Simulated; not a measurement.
# What PBE and CCSD(T) cost for BiSb

BiSb has 2 atoms, and is taken here with a charge of +1 and with spin multiplicity 2. A run at the CCSD(T)/def2-QZVPP level (164 basis functions) took 12 s, on one NVIDIA H100 GPU and 2 threads of an AMD EPYC 7R13 (Zen 3). Every run below took under a minute.

Neighbour distances: Bi–Sb 2.54 Å. Single points, computed with an electronic-structure code. Settings: unrestricted; core potential.

| Method | Basis | Energy (hartree) | Correlation energy (hartree) | Wall time | Hardware | Notes |
| --- | --- | --- | --- | --- | --- | --- |
| PBE-D4 | def2-TZVPP (100 functions) | −454.65125 | – | 4.8 s | 2 threads, AMD EPYC 7R13 (Zen 3) |  |
| r²SCAN-D4 | def2-TZVPP (100 functions) | −454.81084 | – | 14 s | 2 threads, AMD EPYC 7R13 (Zen 3) |  |
| B3LYP-D4 | def2-TZVPP (100 functions) | −454.77824 | – | 8.0 s | 2 threads, AMD EPYC 7R13 (Zen 3) |  |
| PBE0-D4 | def2-TZVPP (100 functions) | −454.62857 | – | 5.0 s | 2 threads, AMD EPYC 7R13 (Zen 3) |  |
| ωB97M-V | def2-TZVPP (100 functions) | −454.50674 | – | 22 s | 2 threads, AMD EPYC 7R13 (Zen 3) |  |
| B2PLYP | def2-TZVPP (100 functions) | −454.18686 | – | 12 s | 2 threads, AMD EPYC 7R13 (Zen 3) | 8 frozen orbitals |
| CCSD(T) | def2-TZVPP (100 functions) | −453.28058 | −0.68976 | 6.0 s | 1 × NVIDIA H100 + 2 threads, AMD EPYC 7R13 (Zen 3) | 8 frozen orbitals |
| CCSD(T) | def2-QZVPP (164 functions) | −453.60093 | −1.00727 | 12 s | 1 × NVIDIA H100 + 2 threads, AMD EPYC 7R13 (Zen 3) | 8 frozen orbitals |

No ratio to PBE-D4/def2-TZVPP is drawn for the higher levels, because of different hardware or settings or searches for a lower state. ⟨S²⟩ of the unrestricted determinant reaches 1.35, against 0.75 for a pure spin state. The T1 diagnostic reaches 0.050, so coupled cluster is less dependable here than usual.

The CCSD(T)/def2-QZVPP run was launched with `dft run in.yaml --threads 2 --pin off --events-out ev --progress --plain --max-ram 22528MiB --backend cuda --devices 0, --max-vram 18GiB`.

Each time is the wall time of a single run on a host shared with other jobs, which makes it rough. Other jobs may have used the GPU too. The program was a development build of December 2026, and later builds may differ in speed. Unless noted, its times include a search for a lower state from other starts. The results hold for the settings shown, and need not be converged.
